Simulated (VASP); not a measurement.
Timings for Sr2Sn: r²SCAN and HSE06

The system is a crystal of composition Sr2Sn. A run at the HSE06 level (3 atoms, 4×4×4 k mesh) needed 25 min in VASP, with 1 MPI rank on an Intel Xeon Platinum 8488C (Sapphire Rapids).

Cell: 3 atoms, space group Fm-3m, edges of 5.666 Å, angles of 60°, 42.87 Å³ per atom. Single point, computed with VASP 6.6.1. Settings: plane waves to 400 eV with PAW (Sn_d, Sr_sv); a 4×4×4 k mesh; no spin polarisation. HSE06 took 25 min with 1 MPI rank on an Intel Xeon Platinum 8488C (Sapphire Rapids). Result: gap 0.90 eV, pressure 0.0 GPa.

The time of HSE06 includes a first step with PBE, which took 14 s.

Another cell: 3 atoms, space group R-3m, edges of 5.742 Å, angles of 59.1°, 43.73 Å³ per atom. Single point with forces and stress, run with VASP 6.6.1. Settings: plane waves to 550 eV with PAW (Sn_d, Sr_sv); a 6×6×6 k mesh; no spin polarisation. r²SCAN took 4.8 min with 1 MPI rank on an Intel Xeon Platinum 8488C (Sapphire Rapids). Result: gap 0.71 eV, pressure −0.5 GPa.

The time of r²SCAN includes a first step with PBE, which took 81 s.

Each step of the HSE06 run was launched with:
    mpirun -np 1 vasp_std > vasp.out

Each time is the wall time of a single run on a host shared with other jobs, which makes it rough. Gaps are read on the k mesh, which can miss the band edges. Results belong to these settings; their convergence is not shown here.
